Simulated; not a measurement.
# SnSi47O96 at 2 levels of theory: results, times and hardware

The system is a supercell of composition SnSi47O96 with a charge of +1 per cell. A run at the r²SCAN level (144 atoms, 1×1×1 k mesh) needed 2.1 min, on 8 threads of an Arm Neoverse V1.

Cell: 144 atoms, edges of 11.362, 14.372 and 14.189 Å, angles of 90°, 90° and 108.4°, 15.27 Å³ per atom. Single points with forces, computed with an electronic-structure code. Settings: spin-polarised; total moment held. Hardware for each run: 8 threads of an Arm Neoverse V1.

| Method | Basis | k mesh | Gap (eV) | Largest force (eV/Å) | Net moment (μB) | Wall time | Notes |
| --- | --- | --- | --- | --- | --- | --- | --- |
| PBE | PAW (an earlier set), 420 eV | 2×2×2 shifted | none | 0.020 | 1.00 | 11 min | started from an earlier run; also populations, field gradients and analysis of states |
| r²SCAN | PAW (an earlier set), 500 eV | 1×1×1 | 0.05 | 0.384 | 1.00 | 2.1 min |  |

No cost ratio is given, since the runs differ in settings.

The r²SCAN run was launched with `dft run input.yaml --threads 8 --pin off --max-ram 19783MiB --backend cpu --events-out ev --progress --plain --runs-dir out`.

Times are wall-clock times, each measured once on a host shared with other jobs, which makes it rough. The program was a development build of December 2026, and later builds may differ in speed. With spin, its times can include a search for a lower state. Gaps lie between the cell's highest filled and lowest empty level on the k mesh. The results hold for the settings shown, and need not be converged.
